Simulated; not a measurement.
# What PBE and B3LYP cost for AlNH6

AlNH6 has 8 atoms, and is taken here as neutral and with spin multiplicity 1. A geometry optimisation at the B3LYP-D4/cc-pVDZ level (62 basis functions) finished in 50 s, on 1 thread of an Arm Neoverse V1. Every run below took under a minute.

Neighbour distances at the start: Al–H 1.57 to 1.59 Å, N–H 1.02 to 1.04 Å. No bond of normal length joins AlH3 and NH3, which come within 1.87 Å. Geometry optimisation, computed with an electronic-structure code. Settings: cc-pVDZ (62 functions). B3LYP-D4 took 50 s on 1 thread of an Arm Neoverse V1. Result: energy −300.82696 hartree, dipole 5.54 D.

Neighbour distances at the start: Al–H 1.58 to 1.60 Å, N–H 1.02 to 1.04 Å. No bond of normal length joins AlH3 and NH3, which come within 1.87 Å. Geometry optimisation, run with an electronic-structure code. Settings: def2-SVPD (92 functions). PBE took 19 s on 2 threads of an Arm Neoverse V2. Result: energy −300.45927 hartree, dipole 5.33 D.

The B3LYP-D4/cc-pVDZ run was launched with `dft run input.yaml --threads 1 --pin off --max-ram 2048MiB --backend cpu --events-out ev --progress --plain --runs-dir out`.

Times are wall-clock times, each measured once on a host shared with other jobs, which makes it rough. The program was a development build of December 2026, and later builds may differ in speed. Unless noted, its times include a search for a lower state from other starts. The results hold for the settings shown, and need not be converged.
